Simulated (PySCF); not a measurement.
# How long does CCSD(T) take for InAsH6?

InAsH6 (SMILES [AsH3+][InH3-]) has 8 atoms, and is taken here as neutral and with spin multiplicity 1. A run at the CCSD(T)/3-21G level (65 basis functions) finished in 4.8 s in PySCF, on 1 thread of an Intel Xeon at 2.7 GHz. Every run below took under a minute.

Neighbour distances: In–As 2.90 Å, In–H 1.73 Å, As–H 1.51 Å. Single points, run with PySCF 2.14.0. Each run used 1 thread of an Intel Xeon at 2.7 GHz.
- PBE (STO-3G, 51 functions; also forces): 22 s; energy −7898.00517 hartree, HOMO–LUMO gap 5.36 eV, dipole 4.97 D
- HF (STO-3G, 51 functions; also forces): 6.3 s; energy −7895.62595 hartree, HOMO–LUMO gap 16.47 eV, dipole 4.58 D
- B3LYP (STO-3G, 51 functions; also forces): 21 s; energy −7899.02385 hartree, HOMO–LUMO gap 7.83 eV, dipole 4.82 D
- PBE0 (def2-SVP, 88 functions; core potential; also forces): 36 s; energy −2428.99692 hartree, HOMO–LUMO gap 7.05 eV, dipole 3.56 D
- CCSD(T) (3-21G, 65 functions; 27 frozen orbitals): 4.8 s; energy −7941.70839 hartree, correlation energy −0.15241 hartree

On like hardware and at like settings, B3LYP/STO-3G took about as long as PBE/STO-3G. No ratio to PBE/STO-3G is drawn for PBE0/def2-SVP or CCSD(T)/3-21G, since the runs differ in settings.

The CCSD(T)/3-21G run was launched with `OMP_NUM_THREADS=1 python input.py`.

Times are wall-clock times, each measured once on a shared host, where other jobs can slow it. The results hold for the settings shown, and need not be converged.
